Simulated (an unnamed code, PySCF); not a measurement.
# C2H4GeN2Si at 7 levels of theory: results, times and hardware

C2H4GeN2Si (SMILES N#C[SiH2][GeH2][C]#N) has 10 atoms, and is taken here as neutral and with spin multiplicity 1. A run at the CCSD(T)/def2-SVP level (126 basis functions) took 50 s in the unnamed code, on 2 threads of an Intel Xeon at 2.5 GHz (Skylake/Cascade Lake).

Neighbour distances include: Ge–Si 2.39 Å, Ge–C 1.93 Å, Si–C 1.86 Å, C–N 1.16 Å. NMR calculations, computed with PySCF 2.14.0 (with in-house routines). Settings: pcSseg-1 (153 functions); density fitting.

| Method | Mean C shielding (ppm) | Mean H shielding (ppm) | HOMO–LUMO gap (eV) | Hardware |
| --- | --- | --- | --- | --- |
| B97-D | 68.3 | 26.97 | 5.80 | 1 thread, Arm Neoverse N1 |
| PBE | 65.9 | 26.65 | 5.73 | 1 thread, Arm Neoverse N1 |
| B3LYP | 61.0 | 26.98 | 7.40 | 1 thread, Arm Neoverse N1 |
| PBE0 | 64.2 | 26.78 | 7.81 | 1 thread, Arm Neoverse V2 |

Another geometry was used too. Neighbour distances include: Ge–Si 2.40 Å, Ge–C 1.93 Å, Si–C 1.86 Å, C–N 1.17 Å. Single points, computed with the unnamed code. Each one ran with 2 threads of an Intel Xeon at 2.5 GHz (Skylake/Cascade Lake).

| Method | Basis | Energy (hartree) | Correlation energy (hartree) | Wall time | Notes |
| --- | --- | --- | --- | --- | --- |
| MP2 | def2-TZVPP (270 functions) | −2552.38840 | −1.04849 | 36 s | 18 frozen orbitals |
| CCSD(T) | def2-SVP (126 functions) | −2551.70065 | −0.94863 | 50 s | 18 frozen orbitals |

No cost ratio is given, since the runs differ in settings.

Another geometry was used too. Neighbour distances include: Ge–Si 2.35 Å, Ge–C 1.91 Å, Si–C 1.87 Å, C–N 1.14 to 1.15 Å. Single point, computed with the unnamed code. Settings: def2-SVP (126 functions); no search from other starts. r²SCAN-D4 took 6.4 s on 2 threads of an Intel Xeon at 2.5 GHz (Skylake/Cascade Lake). Result: energy −2553.94773 hartree, HOMO–LUMO gap 6.55 eV.

The CCSD(T)/def2-SVP run was launched with `dft run input.yaml --threads 2 --pin off --max-ram 5220MiB --events-out events.jsonl --progress --plain --runs-dir runs`.

Times are wall-clock times, each measured once on a shared host, where other jobs can slow it. The unnamed code was a development build of December 2026, and later builds may differ in speed. Unless noted, its times include a search for a lower state from other starts. Results belong to these settings; their convergence is not shown here.
